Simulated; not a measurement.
# Timings for Zr3N3: PBE, CCSD(T) and more

Zr3N3 has 6 atoms, and is taken here as neutral and with spin multiplicity 2. A run at the CCSD(T)/def2-SVP level (135 basis functions) finished in 6.0 min, on 4 threads of an Arm Neoverse V2, building on an earlier run. Every run below took under ten minutes.

Neighbour distances: Zr–Zr 2.91 to 2.97 Å, Zr–N 1.88 to 2.07 Å. Single points, run with an electronic-structure code. Settings: unrestricted; core potential. Each one ran with 4 threads of an Arm Neoverse V2.

| Method | Basis | Energy (hartree) | Correlation energy (hartree) | Dipole (D) | Wall time | Notes |
| --- | --- | --- | --- | --- | --- | --- |
| BLYP-D4 | def2-TZVP (213 functions) | −305.52147 | – | – | 9.5 s | no search from other starts; started from an earlier run |
| PBE-D4 | def2-TZVP (213 functions) | −305.49255 | – | – | 9.5 s | no search from other starts; started from an earlier run |
| B97M-V | def2-TZVP (213 functions) | −305.59668 | – | – | 33 s | no search from other starts; started from an earlier run |
| r²SCAN-D4 | def2-TZVP (213 functions) | −305.58550 | – | – | 50 s | no search from other starts; started from an earlier run |
| B3LYP | def2-TZVP (213 functions) | −305.61693 | – | 3.02 | 56 s | also forces |
| PBE0-D4 | def2-TZVP (213 functions) | −305.36779 | – | 3.08 | 29 s | no search from other starts; started from an earlier run; also forces |
| MP2 | def2-TZVP (213 functions) | −304.64101 | −1.61159 | – | 11 s | 3 frozen orbitals; no search from other starts; started from an earlier run |
| RPA@PBE | def2-TZVP (213 functions) | −305.18876 | −2.29733 | – | 16 s | 3 frozen orbitals; no search from other starts; started from an earlier run |
| CCSD(T) | def2-SVP (135 functions) | −304.13250 | −1.33873 | – | 6.0 min | 3 frozen orbitals; no search from other starts; started from an earlier run |

No ratio to PBE-D4/def2-TZVP is drawn for the higher levels, because of different settings or a start from an earlier run. ⟨S²⟩ of the unrestricted determinant reaches 1.17, against 0.75 for a pure spin state. The T1 diagnostic reaches 0.058, so coupled cluster is less dependable here than usual.

The CCSD(T)/def2-SVP run was launched with `dft run in.yaml --threads 4 --pin off --events-out ev --progress --plain --max-ram 4787MiB`.

Each time is the wall time of a single run on a host shared with other jobs, which makes it rough. The program was a development build of December 2026, and later builds may differ in speed. Unless noted, its times include a search for a lower state from other starts. Results belong to these settings; their convergence is not shown here.
